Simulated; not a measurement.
# How long does CCSD(T) take for BSiH2OF?

BSiH2OF (SMILES O=B[SiH2]F) has 6 atoms, and is taken here as neutral and with spin multiplicity 1. A run at the CCSD(T)/def2-TZVPP level (163 basis functions) needed 15 s, on 1 thread of an Intel Xeon 6975P-C (Granite Rapids). Every run below took under a minute.

Neighbour distances: Si–F 1.63 Å, B–Si 2.00 Å, B–O 1.20 Å, Si–H 1.48 Å. Single points, run with an electronic-structure code. Hardware for each run: 1 thread of an Intel Xeon 6975P-C (Granite Rapids).

| Method | Basis | Energy (hartree) | Correlation energy (hartree) | HOMO–LUMO gap (eV) | Dipole (D) | Wall time | Notes |
| --- | --- | --- | --- | --- | --- | --- | --- |
| PBE0 | def2-TZVPD (178 functions) | −490.47087 | – | 8.38 | 2.99 | 3.0 s | also forces |
| CCSD(T) | def2-TZVPP (163 functions) | −490.02071 | −0.73275 | – | – | 15 s | 8 frozen orbitals |

No cost ratio is given, since the runs differ in settings.

Another geometry was used too. Neighbour distances: Si–F 1.62 Å, B–Si 1.94 Å, B–O 1.19 Å, Si–H 1.46 Å. Single point, run with an electronic-structure code. Settings: def2-SVP (70 functions); no search from other starts. r²SCAN-D4 took 0.82 s on 1 thread of an Intel Xeon 6975P-C (Granite Rapids). Result: energy −490.32821 hartree, HOMO–LUMO gap 6.53 eV.

The CCSD(T)/def2-TZVPP run was launched with `dft run input.yaml --threads 1 --pin off --max-ram 2610MiB --events-out events.jsonl --progress --plain --runs-dir runs`.

Each time is the wall time of a single run on a shared host, where other jobs can slow it. The times of the program are those of a development build of December 2026. Unless noted, its times include a search for a lower state from other starts. The results hold for the settings shown, and need not be converged.
